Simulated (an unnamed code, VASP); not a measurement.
# PdSb2N4 at 2 levels of theory: results, times and hardware

The system is a crystal of composition PdSb2N4. A relaxation of cell and atoms at the r²SCAN+rVV10 level (7 atoms, 4×8×4 k mesh) needed 2.9 min in the unnamed code, on 4 threads of an Arm Neoverse V1.

Starting cell: 7 atoms, space group Pm, edges of 5.311, 3.238 and 6.237 Å, angles of 90°, 83.2° and 90°, 15.22 Å³ per atom. Relaxation of cell and atoms, run with the unnamed code. Further output: fields on a grid. Settings: plane waves to 500 eV with PAW; a 4×8×4 k mesh; no spin polarisation. r²SCAN+rVV10 took 2.9 min on 4 threads of an Arm Neoverse V1. Result: relaxed volume 15.17 Å³/atom, no gap.

The cell is the same as at the start above. Single point with forces and stress, computed with VASP 6.6.1. Settings: plane waves to 600 eV with PAW (N, Pd, Sb); a 4×6×4 k mesh; no spin polarisation; PBEsol with 1 MPI rank on an AMD EPYC (Zen 4). Result: no gap, pressure 0.8 GPa, largest force 0.216 eV/Å.

The r²SCAN+rVV10 run was launched with `dft run input.yaml --threads 4 --pin off --max-ram 4608MiB --backend cpu --events-out ev --progress --plain --runs-dir out`.

Each time is the wall time of a single run on a host shared with other jobs, which makes it rough. The unnamed code was a development build of December 2026, and later builds may differ in speed. The results hold for the settings shown, and need not be converged.
